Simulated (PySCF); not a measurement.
What M06-L and ωB97X cost for C5H9O2

C5H9O2 (SMILES CC(C)([O-])CC=O) has 16 atoms, and is taken here with a charge of −1 and with spin multiplicity 1. A run at the ωB97X-D3(BJ)/ma-def2-TZVP level (299 basis functions) took 22 s in PySCF, on 1 thread of an Intel Xeon Platinum 8559C (Emerald Rapids). Every run below took under five minutes.

Neighbour distances: C–O 1.22 to 1.31 Å, C–C 1.47 to 1.67 Å, C–H 1.10 to 1.13 Å. Single points, computed with PySCF 2.14.0 (with in-house routines). Settings: ma-def2-TZVP (299 functions); density fitting. Hardware for each run: 1 thread of an Intel Xeon Platinum 8559C (Emerald Rapids).

Method        Energy (hartree)  HOMO–LUMO gap (eV)  Wall time
M06-L         −346.48399        2.43                75 s
ωB97X-D3(BJ)  −346.66764        7.02                22 s

No cost ratio is given, since the runs differ in settings. The highest filled level lies above zero in at least one run, where the extra charge is then held only by the finite basis.

Times are wall-clock times, each measured once on a shared host, where other jobs can slow it. The results hold for the settings shown, and need not be converged.
